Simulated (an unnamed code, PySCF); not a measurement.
# C5H9F2N at 4 levels of theory: results, times and hardware

C5H9F2N (SMILES FCC1CC(F)CN1) has 17 atoms, and is taken here as neutral and with spin multiplicity 1. A run at the CCSD(T)/def2-SVP level (157 basis functions) finished in 63 s in the unnamed code, on 4 threads of an Arm Neoverse V1.

Neighbour distances include: C–F 1.39 to 1.40 Å, C–N 1.46 to 1.47 Å, C–C 1.52 to 1.56 Å, N–H 1.03 Å. Single points, run with the unnamed code. Each one ran with 4 threads of an Arm Neoverse V1.

| Method | Basis | Energy (hartree) | Correlation energy (hartree) | Wall time | Notes |
| --- | --- | --- | --- | --- | --- |
| MP2 | def2-TZVPP (374 functions) | −449.61873 | −1.54963 | 13 s | 8 frozen orbitals |
| CCSD(T) | def2-SVP (157 functions) | −448.87205 | −1.32874 | 63 s | 8 frozen orbitals |

No ratio is drawn from the two times, since the runs differ in settings.

Another geometry was used too. Neighbour distances include: C–F 1.38 Å, C–N 1.45 to 1.46 Å, C–C 1.53 to 1.54 Å, N–H 1.01 Å. TDDFT calculation with polarisability, computed with PySCF 2.14.0 (with in-house routines). Settings: def2-SVPD (238 functions); density fitting; PBE0 (6 singlets and 2 triplets). Result: lowest singlet excitation 6.15 eV, HOMO–LUMO gap 7.35 eV.

Another geometry was used too. Neighbour distances include: C–F 1.37 to 1.38 Å, C–N 1.45 to 1.46 Å, C–C 1.52 to 1.55 Å, N–H 1.02 Å. Single point, computed with the unnamed code. Settings: def2-SVP (157 functions); no search from other starts. r²SCAN-D4 took 2.5 s on 4 threads of an Arm Neoverse V1. Result: energy −449.79854 hartree.

The CCSD(T)/def2-SVP run was launched with `dft run input.yaml --threads 4 --pin off --max-ram 7830MiB --events-out events.jsonl --progress --plain --runs-dir runs`.

Times are wall-clock times, each measured once on a shared host, where other jobs can slow it. The times of the unnamed code are those of a development build of December 2026. Unless noted, its times include a search for a lower state from other starts. Results belong to these settings; their convergence is not shown here.
